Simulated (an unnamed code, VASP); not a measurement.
# The cost of calculations on Cu2HgSnS4

The system is a crystal of composition Cu2HgSnS4.

Starting cell: 8 atoms, space group I-42m, edges of 6.673 Å, angles of 130.9°, 130.9° and 72°, 20.77 Å³ per atom. Relaxations of cell and atoms, computed with the unnamed code. Settings: a 6×6×6 k mesh; no spin polarisation. Each one ran with 2 threads of an Intel Xeon Platinum 8488C (Sapphire Rapids).

| Method | Basis | Relaxed volume (Å³/atom) | Gap (eV) | Wall time |
| --- | --- | --- | --- | --- |
| LDA | PAW, 420 eV | 20.19 | 0.04 | 47 s |
| PBE | PAW, 420 eV | 22.00 | 0.02 | 48 s |
| r²SCAN | PAW, 500 eV | 21.32 | 0.05 | 93 s |

No ratio to PBE is drawn for r²SCAN, since the runs differ in settings.

Another cell: 8 atoms, space group I-42m, edges of 5.596, 5.596 and 6.732 Å, angles of 65.4°, 65.4° and 90°, 21.32 Å³ per atom. Single point with forces and stress, computed with VASP 6.6.1. Settings: plane waves to 520 eV with PAW (Cu, Hg, S, Sn_d); a 2×2×2 k mesh; no spin polarisation. HSE06 result: gap 0.89 eV, pressure 0.8 GPa, largest force 0.136 eV/Å.

HSE06 includes a first step with PBE.

Each step of the HSE06 run was launched with `mpirun -np 1 vasp_std > vasp.out`.

Each time is the wall time of a single run on a host shared with other jobs, which makes it rough. The unnamed code was a development build of December 2026, and later builds may differ in speed. Gaps are read on the k mesh, which can miss the band edges. Results belong to these settings; their convergence is not shown here.
